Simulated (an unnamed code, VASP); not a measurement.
PbGe2P4: results and run times by method

The system is a crystal of composition PbGe2P4. A relaxation of cell and atoms at the r²SCAN+rVV10 level (7 atoms, 6×6×6 k mesh) needed 2.6 h in VASP, with 1 MPI rank on an Intel Xeon (Emerald Rapids).

Starting cell: 7 atoms, space group Immm, edges of 6.201 Å, angles of 134.1°, 86.8° and 111.1°, 21.84 Å³ per atom. Relaxation of cell and atoms, run with VASP 6.6.1. Settings: plane waves to 550 eV with PAW (Ge_d, P, Pb_d); a 6×6×6 k mesh; no spin polarisation. r²SCAN+rVV10 took 2.6 h with 1 MPI rank on an Intel Xeon (Emerald Rapids). Result: relaxed volume 22.39 Å³/atom, no gap.

The time of r²SCAN+rVV10 includes a first relaxation with PBE, which took 37 min.

Starting cell: 7 atoms, space group P1, edges of 10.010, 9.902 and 9.903 Å, angles of 156.8°, 160.2° and 30.5°, 18.67 Å³ per atom. Relaxation of cell and atoms, run with the unnamed code. Further output: fields on a grid. Settings: plane waves to 420 eV with PAW; a 6×6×6 k mesh; no spin polarisation; PBEsol. Result: relaxed volume 19.53 Å³/atom, no gap.

Each step of the r²SCAN+rVV10 run was launched with:
    mpirun -np 1 vasp_std > vasp.out

Each time is the wall time of a single run on a host shared with other jobs, which makes it rough. The results hold for the settings shown, and need not be converged.
